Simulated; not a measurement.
# C3H4Cd at 12 levels of theory: results, times and hardware

C3H4Cd has 8 atoms, and is taken here as neutral and with spin multiplicity 1. A run at the CCSD(T)/def2-TZVPP level (205 basis functions) finished in 80 s, on 4 threads of an AMD EPYC 7B13 (Zen 3), building on an earlier run. Every run below took under five minutes.

Neighbour distances: Cd–C 2.05 to 2.10 Å, C–C 1.22 Å, C–H 1.08 to 1.10 Å. Single points, computed with an electronic-structure code. Settings: no search from other starts; core potential; started from an earlier run. Hardware for each run: 4 threads of an AMD EPYC 7B13 (Zen 3).

| Method | Basis | Energy (hartree) | Correlation energy (hartree) | HOMO–LUMO gap (eV) | Dipole (D) | Wall time | Notes |
| --- | --- | --- | --- | --- | --- | --- | --- |
| PBE-D4 | def2-TZVP (157 functions) | −284.30137 | – | 5.18 | – | 0.95 s |  |
| revPBE-D4 | def2-TZVP (157 functions) | −284.48913 | – | 5.20 | – | 0.90 s |  |
| B97M-V | def2-TZVP (157 functions) | −284.44799 | – | 5.39 | – | 3.2 s |  |
| r²SCAN-D4 | def2-TZVP (157 functions) | −284.43750 | – | 5.66 | – | 1.7 s |  |
| HF | def2-TZVP (157 functions) | −282.75826 | – | 12.03 | 0.79 | 1.1 s | also forces |
| B3LYP-D4 | def2-TZVP (157 functions) | −284.52587 | – | 6.56 | – | 1.3 s |  |
| PBE0-D4 | def2-TZVP (157 functions) | −284.30059 | – | 7.08 | – | 1.2 s |  |
| ωB97M-V | def2-TZVP (157 functions) | −284.33542 | – | 10.80 | – | 3.4 s |  |
| PBE-QIDH | def2-TZVP (157 functions) | −284.15734 | – | – | – | 2.1 s | 3 frozen orbitals |
| MP2 | def2-TZVP (157 functions) | −283.75217 | −0.99391 | – | – | 1.1 s | 3 frozen orbitals |
| RPA@PBE | def2-TZVP (157 functions) | −284.15593 | −1.44408 | – | – | 2.1 s | 3 frozen orbitals |
| CCSD(T) | def2-TZVPP (205 functions) | −283.99921 | −1.23865 | – | – | 80 s | 3 frozen orbitals |

No ratio to PBE-D4/def2-TZVP is drawn for the higher levels, because of different settings or a start from an earlier run.

The CCSD(T)/def2-TZVPP run was launched with `dft run in.yaml --threads 4 --pin off --events-out ev --progress --plain --max-ram 3916MiB`.

Each time is the wall time of a single run on a shared host, where other jobs can slow it. The times of the program are those of a development build of December 2026. Results belong to these settings; their convergence is not shown here.
